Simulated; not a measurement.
# What r²SCAN and CCSD(T) cost for CH4FGeS

CH4FGeS (SMILES [CH3][GeH]([F])[S]) has 8 atoms, and is taken here as neutral and with spin multiplicity 2. A run at the CCSD(T)/def2-SVP level (98 basis functions) needed 23 s, on 2 threads of an Intel Xeon 6975P-C (Granite Rapids).

Neighbour distances include: Ge–S 2.20 Å, Ge–F 1.75 Å, Ge–C 1.94 Å, Ge–H 1.54 Å. Single points, computed with an electronic-structure code. Settings: unrestricted. Each one ran with 2 threads of an Intel Xeon 6975P-C (Granite Rapids).
- PBE0 (def2-TZVPD, 213 functions; also forces): 31 s; energy −2615.11083 hartree, dipole 2.61 D
- MP2 (def2-TZVPP, 208 functions; 16 frozen orbitals): 16 s; energy −2613.48425 hartree, correlation energy −0.82277 hartree
- CCSD(T) (def2-SVP, 98 functions; 16 frozen orbitals): 23 s; energy −2612.79337 hartree, correlation energy −0.70965 hartree

No ratio to PBE0/def2-TZVPD is drawn for MP2/def2-TZVPP or CCSD(T)/def2-SVP, since the runs differ in settings.

Another geometry was used too. Neighbour distances include: Ge–S 2.18 Å, Ge–F 1.77 Å, Ge–C 1.98 Å, Ge–H 1.52 Å. Single point, computed with an electronic-structure code. Settings: def2-SVP (98 functions); unrestricted; no search from other starts. r²SCAN-D4 took 2.7 s on 2 threads of an Intel Xeon 6975P-C (Granite Rapids). Result: energy −2614.98372 hartree.

The CCSD(T)/def2-SVP run was launched with `dft run input.yaml --threads 2 --pin off --max-ram 4350MiB --events-out events.jsonl --progress --plain --runs-dir runs`.

Times are wall-clock times, each measured once on a shared host, where other jobs can slow it. The times of the program are those of a development build of December 2026. Unless noted, its times include a search for a lower state from other starts. Results belong to these settings; their convergence is not shown here.
